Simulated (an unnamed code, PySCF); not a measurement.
# What CCSD(T) cost for NbHOF4

NbHOF4 (SMILES [OH][Nb]([F])([F])([F])[F]) has 7 atoms, and is taken here as neutral and with spin multiplicity 1. A run at the CCSD(T)/def2-TZVPP level (225 basis functions) finished in 4.8 min in the unnamed code, on 4 threads of an Arm Neoverse V2.

Neighbour distances: Nb–F 1.84 to 1.87 Å, Nb–O 1.86 Å, O–H 0.95 Å. Single points, computed with the unnamed code. Settings: core potential. Each one ran with 4 threads of an Arm Neoverse V2.

| Method | Basis | Energy (hartree) | Correlation energy (hartree) | HOMO–LUMO gap (eV) | Dipole (D) | Wall time | Notes |
| --- | --- | --- | --- | --- | --- | --- | --- |
| LDA | def2-TZVPP (225 functions) | −529.56674 | – | 5.68 | – | 1.0 s |  |
| BLYP-D4 | def2-TZVPP (225 functions) | −532.68707 | – | 5.64 | – | 1.9 s |  |
| B97M-V | def2-TZVPP (225 functions) | −532.56534 | – | 6.23 | – | 6.5 s |  |
| r²SCAN-D4 | def2-TZVPP (225 functions) | −532.56812 | – | 6.11 | 3.37 | 3.7 s | also forces |
| CAM-B3LYP-D4 | def2-TZVPP (225 functions) | −532.57128 | – | 10.82 | – | 2.7 s |  |
| HSE06-D4 | def2-TZVPP (225 functions) | −532.22307 | – | 7.39 | – | 2.8 s |  |
| PBE0-D4 | def2-TZVPP (225 functions) | −532.24332 | – | 8.19 | – | 2.3 s |  |
| PBE-QIDH | def2-TZVPP (225 functions) | −532.11969 | – | – | – | 4.6 s | 5 frozen orbitals |
| MP2 | def2-QZVPP (396 functions) | −531.97466 | −1.87142 | – | – | 12 s | 5 frozen orbitals |
| RPA@PBE | def2-TZVPP (225 functions) | −532.46772 | −2.51415 | – | – | 5.5 s | 5 frozen orbitals |
| CCSD(T) | def2-TZVPP (225 functions) | −531.82600 | −1.74930 | – | – | 4.8 min | 5 frozen orbitals |

At the same numerical settings on the same kind of machine, PBE-QIDH/def2-TZVPP took about 4.6 times as long as LDA/def2-TZVPP, RPA@PBE/def2-TZVPP about 5.5 times and CCSD(T)/def2-TZVPP about 290 times. No ratio to LDA/def2-TZVPP is drawn for r²SCAN-D4/def2-TZVPP or MP2/def2-QZVPP, since the runs differ in settings.

Neighbour distances: Nb–F 1.84 to 1.87 Å, Nb–O 1.86 Å, O–H 0.95 Å. Single points, computed with PySCF 2.14.0. Settings: density fitting; core potential. Each run used 2 threads of an Arm Neoverse V1.

| Method | Basis | Energy (hartree) | Correlation energy (hartree) | HOMO–LUMO gap (eV) | Dipole (D) | Notes |
| --- | --- | --- | --- | --- | --- | --- |
| PBE-D4 | def2-TZVPP (225 functions) | −532.30678 | – | 5.66 | 3.31 |  |
| r²SCAN-D4 | def2-TZVPP (225 functions) | −532.56817 | – | 6.12 | 3.38 |  |
| B3LYP-D4 | def2-TZVPP (225 functions) | −532.74487 | – | 7.66 | 3.44 |  |
| PBE-QIDH | def2-TZVPP (225 functions) | −532.11966 | – | – | – | 5 frozen orbitals |
| MP2 | def2-TZVPP (225 functions) | −531.78457 | −1.70792 | – | – | 5 frozen orbitals |
| CCSD(T) | def2-SVP (106 functions) | −530.73639 | −1.29025 | – | – | 5 frozen orbitals |

The CCSD(T)/def2-TZVPP run was launched with `dft run in.yaml --threads 4 --pin off --events-out ev --progress --plain --max-ram 10444MiB`.

Times are wall-clock times, each measured once on a shared host, where other jobs can slow it. The unnamed code was a development build of December 2026, and later builds may differ in speed. Unless noted, its times include a search for a lower state from other starts. Results belong to these settings; their convergence is not shown here.
